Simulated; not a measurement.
What PBE and CCSD(T) cost for BSiH3S

BSiH3S (SMILES B[SiH]=S) has 6 atoms, and is taken here as neutral and with spin multiplicity 1. A run at the CCSD(T)/def2-TZVPP level (157 basis functions) finished in 12 s, on 2 threads of an Arm Neoverse V2. Every run below took under a minute.

Neighbour distances: Si–S 1.95 Å, B–Si 1.98 Å, Si–H 1.49 Å, B–H 1.19 Å. Single points, run with an electronic-structure code. Settings: def2-TZVPP (157 functions). Each run used 2 threads of an Arm Neoverse V2.

Method     Energy (hartree)  Correlation energy (hartree)  HOMO–LUMO gap (eV)  Wall time  Notes
PBE-D4     −713.97077        –                             –                   1.2 s
r²SCAN-D4  −714.26090        –                             –                   2.7 s
B3LYP-D4   −714.38783        –                             –                   1.6 s
PBE0-D4    −714.03565        –                             4.13                1.6 s
ωB97M-V    −714.26942        –                             –                   5.5 s
CCSD(T)    −713.33877        −0.44107                      –                   12 s       11 frozen orbitals

At the same numerical settings on the same kind of machine, r²SCAN-D4 took about 2.3 times as long as PBE-D4, ωB97M-V about 4.6 times and CCSD(T) about 10 times.

The CCSD(T) run was launched with:
    dft run in.yaml --threads 2 --pin off --events-out ev --progress --plain --max-ram 4352MiB

Times are wall-clock times, each measured once on a host shared with other jobs, which makes it rough. The program was a development build of December 2026, and later builds may differ in speed. Unless noted, its times include a search for a lower state from other starts. Results belong to these settings; their convergence is not shown here.
